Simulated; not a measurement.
Ba5Sn3: results and run times by method

The system is a crystal of composition Ba5Sn3. A relaxation of cell and atoms at the r²SCAN level (16 atoms, 5×5×5 k mesh) took 4.1 min, on 6 threads of an Intel Xeon Platinum 8488C (Sapphire Rapids).

Starting cell: 16 atoms, space group I4/mcm, edges of 10.539 Å, angles of 129.3°, 129.3° and 74.5°, 42.66 Å³ per atom. Relaxations of cell and atoms, run with an electronic-structure code. Settings: no spin polarisation.

Method  Basis                         k mesh  Relaxed volume (Å³/atom)  Gap (eV)  Wall time  Hardware
PBE     PAW, 420 eV                   6×6×6   44.29                     none      4.9 min    4 threads, Arm Neoverse V1
r²SCAN  PAW (an earlier set), 500 eV  5×5×5   44.10                     none      4.1 min    6 threads, Intel Xeon Platinum 8488C (Sapphire Rapids)

No ratio is drawn from the two times, since the runs differ in hardware and settings.

The r²SCAN run was launched with:
    dft run input.yaml --threads 6 --pin off --max-ram 14336MiB --backend cpu --events-out ev --progress --plain --runs-dir out

Each time is the wall time of a single run on a host shared with other jobs, which makes it rough. The times of the program are those of a development build of December 2026. The results hold for the settings shown, and need not be converged.
